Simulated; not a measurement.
# The cost of calculations on PO2

PO2 has 3 atoms, and is taken here with a charge of +1 and with spin multiplicity 3, which need not be its ground state. A run at the CCSDT(Q)/cc-pVDZ level (46 basis functions) took 96 s, on 1 thread of an Arm Neoverse V1. Every run below took under five minutes.

Neighbour distances: P–O 1.72 Å, O–O 1.33 Å. Single points, computed with an electronic-structure code. Each one ran with 1 thread of an Arm Neoverse V1.

| Method | Basis | Energy (hartree) | Correlation energy (hartree) | Wall time | Notes |
| --- | --- | --- | --- | --- | --- |
| LDA | cc-pVDZ (46 functions) | −488.92892 | – | 6.0 s | unrestricted |
| PBE | cc-pVDZ (46 functions) | −490.96476 | – | 12 s | unrestricted |
| r²SCAN | cc-pVDZ (46 functions) | −491.15916 | – | 34 s | unrestricted |
| HF | cc-pVDZ (46 functions) | −489.96614 | – | 2.0 s | unrestricted |
| B3LYP | cc-pVDZ (46 functions) | −491.27210 | – | 6.0 s | unrestricted |
| PBE0 | cc-pVDZ (46 functions) | −490.96758 | – | 5.5 s | unrestricted |
| ωB97M-V | cc-pVDZ (46 functions) | −491.20089 | – | 10 s | unrestricted |
| B2PLYP | cc-pVDZ (46 functions) | −491.00710 | – | 5.5 s | 7 frozen orbitals; unrestricted |
| MP2 | def2-SVP (46 functions) | −490.12654 | −0.42011 | 3.8 s | 7 frozen orbitals; restricted open-shell; also forces |
| RPA@PBE | cc-pVDZ (46 functions) | −490.60841 | −0.71356 | 12 s | 7 frozen orbitals; unrestricted |
| CCSD(T) | cc-pVDZ (46 functions) | −490.42509 | −0.45894 | 20 s | 7 frozen orbitals; unrestricted |
| CCSDT(Q) | cc-pVDZ (46 functions) | −490.42990 | −0.46375 | 96 s | 7 frozen orbitals; unrestricted |

No ratio to PBE/cc-pVDZ is drawn for the higher levels, because of different settings or searches for a lower state. CCSDT(Q)/cc-pVDZ lies 4.81 millihartree below CCSD(T)/cc-pVDZ. The T1 diagnostic reaches 0.050, so coupled cluster is less dependable here than usual.

The CCSDT(Q)/cc-pVDZ run was launched with `dft run in.yaml --threads 1 --pin off --events-out ev --progress --plain --max-ram 2393MiB`.

Times are wall-clock times, each measured once on a shared host, where other jobs can slow it. The program was a development build of December 2026, and later builds may differ in speed. Unless noted, its times include a search for a lower state from other starts. The results hold for the settings shown, and need not be converged.
